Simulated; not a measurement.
# How long does PBE0 take for CHBOZn?

CHBOZn has 5 atoms, and is taken here as neutral and with spin multiplicity 1. A geometry optimisation at the PBE0-D4/def2-TZVP level (147 basis functions) needed 2.5 min, on 2 threads of an Arm Neoverse V1.

Neighbour distances at the start include: Zn–O 2.00 Å, Zn–C 2.46 Å, Zn–B 1.93 Å, C–O 1.36 Å. Geometry optimisations, run with an electronic-structure code.

| Method | Basis | Energy (hartree) | Dipole (D) | Wall time | Hardware | Notes |
| --- | --- | --- | --- | --- | --- | --- |
| HF | def2-SVP (78 functions) | −1915.29198 | 2.44 | 59 s | 1 thread, AMD EPYC 7R43 (Zen 3) | no search from other starts |
| PBE0-D4 | def2-TZVP (147 functions) | −1917.67246 | 2.05 | 2.5 min | 2 threads, Arm Neoverse V1 |  |

No cost ratio is given, since the runs differ in hardware and settings.

The PBE0-D4/def2-TZVP run was launched with `dft run in.yaml --threads 2 --pin off --events-out ev --progress --plain --max-ram 4352MiB`.

Times are wall-clock times, each measured once on a host shared with other jobs, which makes it rough. The program was a development build of December 2026, and later builds may differ in speed. Unless noted, its times include a search for a lower state from other starts. Results belong to these settings; their convergence is not shown here.
